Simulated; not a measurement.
# Timings for Cu4O: PBE, PBE0 and more

Cu4O has 5 atoms, and is taken here with a charge of −1 and with spin multiplicity 2. A run at the PBE0-D4/def2-TZVPD level (232 basis functions) finished in 25 s, on 4 threads of an Arm Neoverse V2. Every run below took under five minutes.

Neighbour distances: Cu–Cu 2.32 to 2.50 Å, Cu–O 1.82 to 1.97 Å. Single points, run with an electronic-structure code. Settings: def2-TZVPD (232 functions); unrestricted; no search from other starts. Hardware for each run: 4 threads of an Arm Neoverse V2.
- PBE-D4 (started from an earlier run): 24 s; energy −6636.43468 hartree
- r²SCAN-D4 (started from an earlier run): 65 s; energy −6637.37364 hartree
- PBE0-D4: 25 s; energy −6636.37466 hartree

No ratio to PBE-D4 is drawn for r²SCAN-D4 or PBE0-D4, because of different settings or a start from an earlier run. The highest filled level lies above zero in at least one run, where the extra charge is then held only by the finite basis.

The PBE0-D4 run was launched with `dft run in.yaml --threads 4 --pin off --events-out ev --progress --plain --max-ram 4787MiB`.

Each time is the wall time of a single run on a shared host, where other jobs can slow it. The program was a development build of December 2026, and later builds may differ in speed. Results belong to these settings; their convergence is not shown here.
